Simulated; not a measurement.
# Timings for C6H10: r²SCAN and B3LYP

C6H10 (SMILES CC1=CCCC1) has 16 atoms, and is taken here as neutral and with spin multiplicity 3, which need not be its ground state. A run at the B3LYP-D4/def2-TZVP level (246 basis functions) finished in 7.1 s, on 4 threads of an Intel Xeon.

Neighbour distances: C–C 1.33 to 1.55 Å, C–H 1.08 to 1.10 Å. Single point with forces, run with an electronic-structure code. Settings: def2-TZVP (246 functions); unrestricted. B3LYP-D4 took 7.1 s on 4 threads of an Intel Xeon. Result: energy −234.59797 hartree, dipole 0.27 D.

Another geometry was used too. Neighbour distances: C–C 1.32 to 1.54 Å, C–H 1.08 to 1.09 Å. Single point, run with an electronic-structure code. Settings: def2-SVP (134 functions); unrestricted; no search from other starts. r²SCAN-D4 took 3.3 s on 4 threads of an Arm Neoverse V1. Result: energy −234.17227 hartree.

The B3LYP-D4/def2-TZVP run was launched with `dft run input.yaml --threads 4 --pin off --max-ram 11264MiB --backend cpu --events-out ev --progress --plain --runs-dir out`.

Each time is the wall time of a single run on a shared host, where other jobs can slow it. The program was a development build of December 2026, and later builds may differ in speed. Unless noted, its times include a search for a lower state from other starts. Results belong to these settings; their convergence is not shown here.
